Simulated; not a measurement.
# GeSi2H at 12 levels of theory: results, times and hardware

GeSi2H has 4 atoms, and is taken here as neutral and with spin multiplicity 4, which need not be its ground state. A run at the CCSDT(Q)/cc-pVDZ level (68 basis functions) took 2.5 min, on 1 thread of an Arm Neoverse V2.

Neighbour distances: Ge–Si 2.31 Å, Si–Si 2.17 Å, Si–H 1.65 to 1.77 Å. Single points, run with an electronic-structure code. Each run used 1 thread of an Arm Neoverse V2.

| Method | Basis | Energy (hartree) | Correlation energy (hartree) | Wall time | Notes |
| --- | --- | --- | --- | --- | --- |
| BLYP | cc-pVDZ (68 functions) | −2656.47902 | – | 6.0 s | unrestricted |
| PBE | cc-pVDZ (68 functions) | −2655.81739 | – | 5.5 s | unrestricted |
| r²SCAN | cc-pVDZ (68 functions) | −2656.35672 | – | 12 s | unrestricted |
| HF | cc-pVDZ (68 functions) | −2653.65505 | – | 7.0 s | unrestricted |
| B3LYP | cc-pVDZ (68 functions) | −2656.49831 | – | 8.0 s | unrestricted |
| PBE0 | cc-pVDZ (68 functions) | −2655.91726 | – | 6.5 s | unrestricted |
| ωB97M-V | cc-pVDZ (68 functions) | −2656.25984 | – | 31 s | unrestricted |
| B2PLYP | cc-pVDZ (68 functions) | −2655.74249 | – | 7.5 s | 24 frozen orbitals; unrestricted |
| RPA@PBE | cc-pVDZ (68 functions) | −2654.04372 | −0.42587 | 8.0 s | 24 frozen orbitals; unrestricted |
| CCSD(T) | cc-pVDZ (68 functions) | −2653.92420 | −0.26915 | 27 s | 24 frozen orbitals; unrestricted |
| CCSDT | STO-3G (37 functions) | −2623.41580 | −0.15940 | 33 s | 19 frozen orbitals; restricted open-shell; also forces |
| CCSDT(Q) | cc-pVDZ (68 functions) | −2653.92763 | −0.27258 | 2.5 min | 24 frozen orbitals; unrestricted |

No ratio to PBE/cc-pVDZ is drawn for the higher levels, because of different settings or searches for a lower state. CCSDT(Q)/cc-pVDZ lies 3.43 millihartree below CCSD(T)/cc-pVDZ. The T1 diagnostic reaches 0.046, so coupled cluster is less dependable here than usual.

The CCSDT(Q)/cc-pVDZ run was launched with `dft run in.yaml --threads 1 --pin off --events-out ev --progress --plain --max-ram 2393MiB`.

Each time is the wall time of a single run on a shared host, where other jobs can slow it. The times of the program are those of a development build of December 2026. Unless noted, its times include a search for a lower state from other starts. The results hold for the settings shown, and need not be converged.
